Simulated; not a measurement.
# Timings for Si2HOClF2: HF and r²SCAN

Si2HOClF2 (SMILES O=[SiH][Si](F)(F)Cl) has 7 atoms, and is taken here as neutral and with spin multiplicity 1. A run at the r²SCAN-D4/def2-SVP level (101 basis functions) needed 1.5 s, on 1 thread of an Intel Xeon 6975P-C (Granite Rapids). Every run below took under ten seconds.

Neighbour distances include: Si–Cl 1.99 Å, Si–Si 2.29 Å, Si–F 1.60 to 1.61 Å, Si–O 1.50 Å. Single points, run with an electronic-structure code. Each one ran with 1 thread of an Intel Xeon 6975P-C (Granite Rapids).
- r²SCAN-D4 (def2-SVP, 101 functions; no search from other starts): 1.5 s; energy −1314.10761 hartree, HOMO–LUMO gap 3.52 eV
- HF (STO-3G, 43 functions): 0.26 s; energy −1296.31518 hartree

No ratio is drawn from the two times, since the runs differ in settings.

The r²SCAN-D4/def2-SVP run was launched with `dft run input.yaml --threads 1 --pin off --max-ram 2610MiB --events-out events.jsonl --progress --plain --runs-dir runs`.

Each time is the wall time of a single run on a host shared with other jobs, which makes it rough. The times of the program are those of a development build of December 2026. Unless noted, its times include a search for a lower state from other starts. The results hold for the settings shown, and need not be converged.
